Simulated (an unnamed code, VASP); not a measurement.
# How long does HSE06 take for TiO2?

The system is a periodic cell of composition TiO2. A run at the HSE06 level (72 atoms, 1×1×1 k mesh) finished in 6.2 min in the unnamed code, on 7 threads of an Arm Neoverse V2.

Cell: 72 atoms, space group P4_2/mnm, edges of 9.183, 9.183 and 8.817 Å, angles of 90°, 10.33 Å³ per atom. Single points with forces, populations and analysis of states, run with the unnamed code. Settings: no spin polarisation.

| Method | Basis | k mesh | Gap (eV) | Largest force (eV/Å) | Wall time | Hardware | Notes |
| --- | --- | --- | --- | --- | --- | --- | --- |
| PBE | PAW, 420 eV | 1×1×1 shifted | 2.21 | 0.078 | 7.8 s | 1 × NVIDIA H100 + 2 threads, AMD EPYC 7R13 (Zen 3) | symmetry off |
| r²SCAN | PAW, 500 eV | 1×1×1 | 2.21 | 0.003 | 19 s | 7 threads, Arm Neoverse V2 |  |
| HSE06 | PAW, 420 eV | 1×1×1 | 3.39 | 0.142 | 6.2 min | 7 threads, Arm Neoverse V2 |  |
| PBE0 | PAW, 420 eV | 1×1×1 shifted | 4.49 | 0.141 | 45 s | 1 × NVIDIA H100 + 2 threads, AMD EPYC 7R13 (Zen 3) | symmetry off |

No ratio to PBE is drawn for r²SCAN, HSE06 or PBE0, because of different hardware or settings or a GPU on a shared host. From PBE to PBE0 the gap goes from 2.21 to 4.49 eV.

The cell is the same as above. Single points with forces and stress, computed with VASP 6.6.1. Settings: no spin polarisation.

| Method | Basis | k mesh | Gap (eV) | Pressure (GPa) | Largest force (eV/Å) | Hardware | Notes |
| --- | --- | --- | --- | --- | --- | --- | --- |
| PBE | PAW (O, Ti_sv), 700 eV | 1×1×1 shifted | 2.18 | 7.6 | 0.101 | 1 MPI rank, Intel Xeon Platinum 8488C (Sapphire Rapids) | symmetry off |
| r²SCAN | PAW (O, Ti_sv), 660 eV | 1×1×1 | 2.22 | 3.2 | 0.037 | 1 MPI rank, Intel Xeon Platinum 8488C (Sapphire Rapids) | also fields on a grid |
| HSE06 | PAW (O, Ti_sv), 520 eV | 1×1×1 | 3.38 | −0.2 | 0.110 | 1 × NVIDIA H100 + 1 MPI rank, Intel Xeon Platinum 8481C (Sapphire Rapids) | PRECFOCK = Fast |

The starting cell is the same as above. Relaxation of the atoms, run with the unnamed code. Further output: populations and analysis of states. Settings: plane waves to 420 eV with PAW; a 1×1×1 shifted k mesh; no spin polarisation; symmetry off. HSE06 took 42 s on one NVIDIA GB300 GPU and 8 threads of an Arm Neoverse V2. Result: gap 3.75 eV.

Each step of the HSE06 (VASP) run was launched with `mpirun -np 1 vasp_gam > vasp.out`.

Times are wall-clock times, each measured once on a host shared with other jobs, which makes it rough. Other jobs may have used the GPU too. The unnamed code was a development build of December 2026, and later builds may differ in speed. Gaps are read on the k mesh, which can miss the band edges. The 1×1×1 mesh is coarse, and a denser one would cost more. Results belong to these settings; their convergence is not shown here.
